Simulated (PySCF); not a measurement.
C4H7O2P: results and run times by method

C4H7O2P has 14 atoms, and is taken here as neutral and with spin multiplicity 1. An NMR calculation at the PBE0/pcSseg-1 level (161 basis functions) took 46 s in PySCF, on 1 thread of an Arm Neoverse N1. Every run below took under five minutes.

Neighbour distances include: P–O 1.50 to 1.61 Å, C–P 1.71 to 1.76 Å, C–C 1.22 to 1.51 Å, O–H 1.18 Å. No bond of normal length joins C4H5O2P, H and H, which come within 1.38 Å. TDDFT calculation with polarisability and fields on a grid, run with PySCF 2.14.0 (with in-house routines). Settings: def2-SVPD (206 functions); density fitting. CAM-B3LYP (5 singlets and 2 triplets) took 74 s on 1 thread of an Arm Neoverse N1. Result: lowest singlet excitation 5.76 eV, HOMO–LUMO gap 9.51 eV.

The geometry is the same as above. NMR calculation with field gradients and fields on a grid, computed with PySCF 2.14.0 (with in-house routines). Settings: pcSseg-1 (161 functions); density fitting. PBE0 took 46 s on 1 thread of an Arm Neoverse N1. Result: mean C shielding 112.5 ppm, mean H shielding 25.64 ppm, HOMO–LUMO gap 7.30 eV.

Each time is the wall time of a single run on a shared host, where other jobs can slow it. Results belong to these settings; their convergence is not shown here.
